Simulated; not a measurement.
YMnO3: results and run times by method

The system is a crystal of composition YMnO3. A run at the r²SCAN level (5 atoms, 8×8×8 k mesh) needed 2.7 min, on 1 thread of an Arm Neoverse V1.

Cell: 5 atoms, space group Amm2, edges of 3.841, 3.936 and 3.936 Å, angles of 86°, 90° and 90°, 11.88 Å³ per atom. Single points with forces, stress and populations, run with an electronic-structure code. Settings: an 8×8×8 k mesh; spin-polarised. Each run used 1 thread of an Arm Neoverse V1.

Method  Basis        Gap (eV)  Pressure (GPa)  Largest force (eV/Å)  Net moment (μB)  Wall time  Notes
PBE     PAW, 420 eV  none      0.0             0.000                 3.81             2.8 min    started from an earlier run; also bands on a path, DOS, Bader charges and fields on a grid
r²SCAN  PAW, 500 eV  none      −2.0            0.098                 4.00             2.7 min

No ratio is drawn from the two times, since the runs differ in settings.

The r²SCAN run was launched with:
    dft run input.yaml --threads 1 --pin off --max-ram 2560MiB --backend cpu --events-out ev --progress --plain --runs-dir out

Times are wall-clock times, each measured once on a shared host, where other jobs can slow it. The program was a development build of December 2026, and later builds may differ in speed. With spin, its times can include a search for a lower state. Some runs may not have reached the lowest state. Results belong to these settings; their convergence is not shown here.
